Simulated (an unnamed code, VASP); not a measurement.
CdZn3Se4: results and run times by method

The system is a crystal of composition CdZn3Se4. A relaxation of cell and atoms at the r²SCAN+rVV10 level (8 atoms, 6×6×6 k mesh) finished in 45 min in VASP, with 1 MPI rank on an Intel Xeon (Emerald Rapids).

Starting cell: 8 atoms, space group I-43m, edges of 5.863 Å, angles of 109.5°, 19.40 Å³ per atom. Relaxation of cell and atoms, computed with VASP 6.6.1. Settings: plane waves to 550 eV with PAW (Cd, Se, Zn); a 6×6×6 k mesh; no spin polarisation. r²SCAN+rVV10 took 45 min with 1 MPI rank on an Intel Xeon (Emerald Rapids). Result: relaxed volume 19.97 Å³/atom, no gap.

The time of r²SCAN+rVV10 includes a first relaxation with PBE, which took 5.4 min.

Starting cell: 8 atoms, space group I-43m, edges of 6.405 Å, angles of 109.5°, 25.29 Å³ per atom. Relaxation of cell and atoms, run with the unnamed code. Settings: plane waves to 420 eV with PAW; a 3×3×3 k mesh; no spin polarisation; PBE. Result: relaxed volume 20.76 Å³/atom, no gap.

Each step of the r²SCAN+rVV10 run was launched with:
    mpirun -np 1 vasp_std > vasp.out

Times are wall-clock times, each measured once on a host shared with other jobs, which makes it rough. The unnamed code was a development build of December 2026. Results belong to these settings; their convergence is not shown here.
